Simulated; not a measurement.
# Timings for Cs2Cl2: PBE, CCSD(T) and more

Cs2Cl2 has 4 atoms, and is taken here with a charge of −1 and with spin multiplicity 2. A run at the CCSD(T)/def2-TZVPD level (156 basis functions) needed 2.0 min, on 4 threads of an Arm Neoverse V2, building on an earlier run. Every run below took under five minutes.

Neighbour distances: Cs–Cs 5.67 Å, Cs–Cl 3.07 Å. Single points, run with an electronic-structure code. Settings: def2-TZVPD (156 functions); unrestricted; no search from other starts; core potential; started from an earlier run. Each one ran with 4 threads of an Arm Neoverse V2.
- PBE-D4 (also forces): 4.5 s; energy −960.58439 hartree
- B97M-V: 17 s; energy −960.73135 hartree
- r²SCAN-D4: 8.0 s; energy −960.90706 hartree
- HF: 2.0 s; energy −958.94511 hartree
- PBE0-D4: 4.5 s; energy −960.64465 hartree
- CCSD(T) (10 frozen orbitals): 2.0 min; energy −959.61877 hartree, correlation energy −0.67364 hartree

No ratio to PBE-D4 is drawn for the higher levels, since the runs differ in settings. The highest filled level lies above zero in at least one run, where the extra charge is then held only by the finite basis.

The CCSD(T) run was launched with `dft run in.yaml --threads 4 --pin off --events-out ev --progress --plain --max-ram 3916MiB`.

Each time is the wall time of a single run on a shared host, where other jobs can slow it. The times of the program are those of a development build of December 2026. The results hold for the settings shown, and need not be converged.
